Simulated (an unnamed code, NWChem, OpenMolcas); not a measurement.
# Timings for CH7NSn: PBE, CCSD(T) and more

CH7NSn (SMILES C[NH][SnH3]) has 10 atoms, and is taken here as neutral and with spin multiplicity 3, which need not be its ground state. A run at the CCSD(T)/def2-SVP level (89 basis functions) finished in 2.1 min in the unnamed code, on 1 thread of an Arm Neoverse V2.

Neighbour distances include: Sn–N 2.03 Å, C–N 1.45 Å, Sn–H 1.70 to 1.72 Å, N–H 1.01 Å. Single points, run with the unnamed code. Settings: def2-SVP (89 functions); unrestricted; core potential. Each one ran with 1 thread of an Arm Neoverse V2.

| Method | Energy (hartree) | Correlation energy (hartree) | Wall time | Notes |
| --- | --- | --- | --- | --- |
| PBE | −310.93654 | – | 12 s |  |
| SVWN5 | −309.87615 | – | 7.2 s |  |
| r²SCAN | −311.09301 | – | 23 s |  |
| HF | −309.45325 | – | 5.4 s |  |
| B3LYP | −311.14856 | – | 16 s |  |
| HSE06 | −310.95281 | – | 17 s |  |
| ωB97M-V | −310.94523 | – | 2.6 min |  |
| B2PLYP | −310.67295 | – | 17 s | 6 frozen orbitals |
| MP2 | −309.86882 | −0.41556 | 6.3 s | 6 frozen orbitals |
| RPA@PBE | −310.16423 | −0.76461 | 26 s | 6 frozen orbitals |
| CCSD(T) | −309.93719 | −0.48393 | 2.1 min | 6 frozen orbitals |

No ratio to PBE is drawn for the higher levels, because of different settings or searches for a lower state. MP2 gives 86 % of the correlation energy of CCSD(T).

The geometry is the same as above. Single points, run with OpenMolcas 26.06. Settings: def2-SVP (89 functions); unrestricted; core potential. Each run used 1 thread of an Arm Neoverse V2.

| Method | Energy (hartree) | Dipole (D) |
| --- | --- | --- |
| PBE | −310.93654 | 3.83 |
| r²SCAN | −311.09295 | 4.33 |
| HF | −309.45325 | 5.22 |
| B3LYP | −311.14857 | 4.08 |

The geometry is the same as above. Single points, computed with NWChem 7.3.0. Settings: def2-SVP (89 functions); unrestricted; core potential. Hardware for each run: 1 thread of an Intel Xeon Platinum 8559C (Emerald Rapids).

| Method | Energy (hartree) | Correlation energy (hartree) | Dipole (D) | Notes |
| --- | --- | --- | --- | --- |
| SVWN5 | −309.87615 | – | 3.65 |  |
| HF | −309.45325 | – | 5.22 |  |
| PBE0 | −310.96015 | – | – |  |
| MP2 | −309.86882 | −0.41556 | – | 6 frozen orbitals |

The CCSD(T) run was launched with `dft run job.yaml --threads 1 --pin off --max-ram 3480MiB --events-out events.jsonl --progress --plain --runs-dir runs`.

Times are wall-clock times, each measured once on a host shared with other jobs, which makes it rough. The unnamed code was a development build of December 2026, and later builds may differ in speed. Unless noted, its times include a search for a lower state from other starts. The results hold for the settings shown, and need not be converged.
